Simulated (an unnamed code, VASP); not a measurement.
The cost of calculations on LaB6

The system is a crystal of composition LaB6. A run at the r²SCAN level (7 atoms, 10×8×8 k mesh) finished in 28 s in the unnamed code, on 1 thread of an Intel Xeon 6975P-C (Granite Rapids).

Starting cell: 7 atoms, space group Amm2, edges of 4.198, 4.649 and 4.649 Å, angles of 109.7°, 90° and 90°, 12.20 Å³ per atom. Relaxation of cell and atoms, computed with VASP 6.6.1. Settings: plane waves to 500 eV with PAW (B, La); a 4×4×4 k mesh; no spin polarisation; PBE. Result: relaxed volume 11.13 Å³/atom, no gap.

Another cell: 7 atoms, space group Cmmm, edges of 3.508, 4.995 and 4.995 Å, angles of 118.8°, 90° and 90°, 10.95 Å³ per atom. Single point with forces and stress, run with the unnamed code. Settings: plane waves to 500 eV with PAW; a 10×8×8 k mesh; no spin polarisation. r²SCAN took 28 s on 1 thread of an Intel Xeon 6975P-C (Granite Rapids). Result: no gap, pressure −0.1 GPa, largest force 0.144 eV/Å.

The r²SCAN run was launched with:
    dft run input.yaml --threads 1 --pin off --max-ram 2560MiB --backend cpu --events-out ev --progress --plain --runs-dir out

Times are wall-clock times, each measured once on a host shared with other jobs, which makes it rough. The unnamed code was a development build of December 2026, and later builds may differ in speed. The results hold for the settings shown, and need not be converged.
